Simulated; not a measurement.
# C10H10O2Ru: results and run times by method

C10H10O2Ru has 23 atoms, and is taken here as neutral and with spin multiplicity 1. A run at the MP2/def2-SVP level (249 basis functions) took 12 s, on 4 threads of an Arm Neoverse V2, building on an earlier run. Every run below took under a minute.

Neighbour distances: Ru–C 1.85 to 2.31 Å, C–O 1.17 Å, C–C 1.35 to 1.50 Å, C–H 1.10 to 1.11 Å. Single points, run with an electronic-structure code. Settings: no search from other starts. Each one ran with 4 threads of an Arm Neoverse V2.
- LDA (def2-TZVP, 472 functions; core potential; started from an earlier run): 8.0 s; energy −627.96011 hartree, HOMO–LUMO gap 3.42 eV
- PBE-D4 (def2-TZVP, 472 functions; core potential; started from an earlier run): 14 s; energy −632.13543 hartree, HOMO–LUMO gap 3.46 eV
- r²SCAN-D4 (def2-TZVP, 472 functions; core potential; started from an earlier run): 28 s; energy −632.48320 hartree, HOMO–LUMO gap 3.80 eV
- HF (STO-3G, 97 functions): 1.7 s; energy −4925.25052 hartree, HOMO–LUMO gap 12.48 eV
- PBE0-D4 (def2-TZVP, 472 functions; core potential; started from an earlier run): 31 s; energy −632.09393 hartree, HOMO–LUMO gap 5.51 eV
- MP2 (def2-SVP, 249 functions; 12 frozen orbitals; core potential; started from an earlier run): 12 s; energy −630.12193 hartree, correlation energy −2.22746 hartree

No ratio to PBE-D4/def2-TZVP is drawn for r²SCAN-D4/def2-TZVP, PBE0-D4/def2-TZVP or MP2/def2-SVP, because of different settings or a start from an earlier run.

The MP2/def2-SVP run was launched with `dft run in.yaml --threads 4 --pin off --events-out ev --progress --plain --max-ram 6963MiB`.

Times are wall-clock times, each measured once on a shared host, where other jobs can slow it. The times of the program are those of a development build of December 2026. The results hold for the settings shown, and need not be converged.
